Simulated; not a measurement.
How long does r²SCAN take for CH2FI?

CH2FI (SMILES F[CH-][IH+]) has 5 atoms, and is taken here as neutral and with spin multiplicity 1. A run at the r²SCAN-D4/def2-SVP level (64 basis functions) finished in 0.62 s, on 2 threads of an Intel Xeon Platinum 8488C (Sapphire Rapids). Every run below took under ten seconds.

Neighbour distances: C–I 2.22 Å, C–F 1.37 Å, I–H 1.60 Å, C–H 1.11 Å. Single points, run with an electronic-structure code. Each run used 2 threads of an Intel Xeon Platinum 8488C (Sapphire Rapids).

Method     Basis                    Energy (hartree)  Wall time  Notes
r²SCAN-D4  def2-SVP (64 functions)  −436.62779        0.62 s     no search from other starts; core potential
HF         STO-3G (39 functions)    −6987.09629       0.22 s

No cost ratio is given, since the runs differ in settings.

The r²SCAN-D4/def2-SVP run was launched with:
    dft run input.yaml --threads 2 --pin off --max-ram 4350MiB --events-out events.jsonl --progress --plain --runs-dir runs

Times are wall-clock times, each measured once on a host shared with other jobs, which makes it rough. The times of the program are those of a development build of December 2026. Unless noted, its times include a search for a lower state from other starts. Results belong to these settings; their convergence is not shown here.
